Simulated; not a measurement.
# Timings for NaAlSi2H3Br: HF and r²SCAN

NaAlSi2H3Br has 8 atoms, and is taken here as neutral and with spin multiplicity 1. A run at the r²SCAN-D4/def2-SVP level (116 basis functions) needed 3.9 s, on 2 threads of an Arm Neoverse V1.

Neighbour distances include: Al–Br 2.35 Å, Si–Si 2.19 Å, Al–Si 2.48 Å, Na–Al 2.70 Å. No bond of normal length joins NaAlSi2HBr, H and H, which come within 0.80 Å. Single points, run with an electronic-structure code. Each run used 2 threads of an Arm Neoverse V1.
- r²SCAN-D4 (def2-SVP, 116 functions; no search from other starts): 3.9 s; energy −3558.81470 hartree
- HF (STO-3G, 57 functions): 0.68 s; energy −3516.17209 hartree

No cost ratio is given, since the runs differ in settings.

The r²SCAN-D4/def2-SVP run was launched with `dft run input.yaml --threads 2 --pin off --max-ram 4350MiB --events-out events.jsonl --progress --plain --runs-dir runs`.

Each time is the wall time of a single run on a shared host, where other jobs can slow it. The times of the program are those of a development build of December 2026. Unless noted, its times include a search for a lower state from other starts. The results hold for the settings shown, and need not be converged.
